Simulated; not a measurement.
# The cost of calculations on CdIn3AsTe4

The system is a periodic cell of composition CdIn3AsTe4. A run at the r²SCAN level (9 atoms, 6×4×4 k mesh) took 5.5 min, on 2 threads of an Arm Neoverse N1. Every run below took under ten minutes.

Cell: 9 atoms, space group P1, edges of 6.398, 7.755 and 7.830 Å, angles of 80.9°, 66.2° and 65.8°, 36.02 Å³ per atom. Single points with forces, stress, Bader charges and fields on a grid, computed with an electronic-structure code. Settings: plane waves to 500 eV with PAW; a 6×4×4 k mesh; no spin polarisation. Each one ran with 2 threads of an Arm Neoverse N1.
- PBE: 4.4 min; gap 0.57 eV, pressure 0.0 GPa, largest force 0.114 eV/Å
- r²SCAN: 5.5 min; gap 0.94 eV, pressure −1.3 GPa, largest force 0.083 eV/Å

No cost ratio is given, since the runs differ in settings. From PBE to r²SCAN the gap goes from 0.57 to 0.94 eV.

The r²SCAN run was launched with `dft run input.yaml --threads 2 --pin off --max-ram 4096MiB --backend cpu --events-out ev --progress --plain --runs-dir out`.

Times are wall-clock times, each measured once on a host shared with other jobs, which makes it rough. The program was a development build of December 2026, and later builds may differ in speed. Gaps are read on the k mesh, which can miss the band edges. Results belong to these settings; their convergence is not shown here.
